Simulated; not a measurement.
Timings for Ga16BiAs15: PBE, HSE06 and more

The system is a periodic cell of composition Ga16BiAs15. A run at the HSE06 level (64 atoms, 1×1×1 k mesh) took 80 s, on one NVIDIA H100 GPU and 11 threads of an AMD EPYC 7R13 (Zen 3). Every run below took under five minutes.

Cell: 64 atoms, edges of 11.399 Å, angles of 90°, 23.14 Å³ per atom. Single points with forces, populations and analysis of states, run with an electronic-structure code. Settings: a 1×1×1 k mesh; no spin polarisation. Each one ran with one NVIDIA H100 GPU and 11 threads of an AMD EPYC 7R13 (Zen 3).

Method  Basis        Gap (eV)  Largest force (eV/Å)  Wall time  Notes
PBE     PAW, 420 eV  0.16      0.092                 23 s
r²SCAN  PAW, 500 eV  0.62      0.117                 23 s       also fields on a grid
HSE06   PAW, 420 eV  1.07      0.152                 80 s       also fields on a grid

No ratio to PBE is drawn for r²SCAN or HSE06, since the runs differ in settings. The gap is 0.91 eV wider with HSE06 than with PBE.

The HSE06 run was launched with:
    dft run in.yaml --threads 11 --pin off --max-ram 161500MiB --runs-dir r --events-out ev --progress --plain --backend cuda --devices 0, --max-vram 75GiB

Each time is the wall time of a single run on a shared host, where other jobs can slow it. Other jobs may have used the GPU too. The program was a development build of December 2026, and later builds may differ in speed. Gaps are read on the k mesh, which can miss the band edges. Results belong to these settings; their convergence is not shown here.
